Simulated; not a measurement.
# Timings for Al2As2: PBE, CCSD(T) and more

Al2As2 has 4 atoms, and is taken here as neutral and with spin multiplicity 5, which need not be its ground state. A run at the CCSD(T)/def2-TZVPP level (180 basis functions) finished in 59 s, on 4 threads of an Intel Xeon Platinum 8259CL (Cascade Lake), building on an earlier run.

Neighbour distances: Al–As 2.46 Å. Single points, computed with an electronic-structure code. Settings: unrestricted; no search from other starts. Each run used 4 threads of an Intel Xeon Platinum 8259CL (Cascade Lake).

| Method | Basis | Energy (hartree) | Correlation energy (hartree) | Wall time | Notes |
| --- | --- | --- | --- | --- | --- |
| PBE-D4 | def2-TZVP (170 functions) | −4955.68309 | – | 2.9 s | started from an earlier run |
| r²SCAN-D4 | def2-TZVP (170 functions) | −4956.54260 | – | 5.5 s | started from an earlier run |
| HF | 6-31G (80 functions) | −4951.48351 | – | 2.0 s |  |
| B3LYP-D4 | 6-31G (80 functions) | −4955.94578 | – | 1.8 s |  |
| CAM-B3LYP-D4 | def2-TZVP (170 functions) | −4956.84183 | – | 9.0 s | started from an earlier run |
| PBE0-D4 | def2-TZVP (170 functions) | −4955.84669 | – | 6.5 s | started from an earlier run |
| PBE-QIDH | def2-TZVP (170 functions) | −4955.00321 | – | 9.0 s | 28 frozen orbitals; started from an earlier run |
| MP2 | def2-TZVP (170 functions) | −4952.83843 | −0.58263 | 10 s | 28 frozen orbitals; started from an earlier run |
| CCSD(T) | def2-TZVPP (180 functions) | −4952.89436 | −0.63830 | 59 s | 28 frozen orbitals; started from an earlier run |

At the same numerical settings on the same kind of machine, B3LYP-D4/6-31G took about 0.89 times as long as HF/6-31G. A ratio under one can come from fewer iterations or a quieter host. No ratio to HF/6-31G is drawn for the other higher levels, since the runs differ in settings. ⟨S²⟩ of the unrestricted determinant reaches 6.19, against 6.00 for a pure spin state.

The CCSD(T)/def2-TZVPP run was launched with `dft run in.yaml --threads 4 --pin off --events-out ev --progress --plain --max-ram 4787MiB`.

Each time is the wall time of a single run on a shared host, where other jobs can slow it. The times of the program are those of a development build of December 2026. Results belong to these settings; their convergence is not shown here.
